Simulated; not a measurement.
# The cost of calculations on C3H7BF2Si

C3H7BF2Si (SMILES FB(F)C1([SiH3])CC1) has 14 atoms, and is taken here as neutral and with spin multiplicity 1. A run at the CCSD(T)/def2-SVP level (137 basis functions) needed 17 s, on 4 threads of an Arm Neoverse V2.

Neighbour distances include: Si–C 1.88 Å, B–F 1.33 Å, C–C 1.48 to 1.54 Å, B–C 1.54 Å. Single points, run with an electronic-structure code. Each run used 4 threads of an Arm Neoverse V2.
- MP2 (def2-TZVPP, 326 functions; 11 frozen orbitals): 5.7 s; energy −631.65240 hartree, correlation energy −1.21602 hartree
- CCSD(T) (def2-SVP, 137 functions; 11 frozen orbitals): 17 s; energy −630.97426 hartree, correlation energy −1.04331 hartree

No cost ratio is given, since the runs differ in settings.

Another geometry was used too. Neighbour distances include: Si–C 1.90 Å, B–F 1.32 Å, C–C 1.49 to 1.51 Å, B–C 1.55 Å. Single point, computed with an electronic-structure code. Settings: def2-SVP (137 functions); no search from other starts. r²SCAN-D4 took 1.4 s on 4 threads of an Arm Neoverse V2. Result: energy −632.10751 hartree.

The CCSD(T)/def2-SVP run was launched with `dft run input.yaml --threads 4 --pin off --max-ram 7830MiB --events-out events.jsonl --progress --plain --runs-dir runs`.

Times are wall-clock times, each measured once on a shared host, where other jobs can slow it. The program was a development build of December 2026, and later builds may differ in speed. Unless noted, its times include a search for a lower state from other starts. Results belong to these settings; their convergence is not shown here.
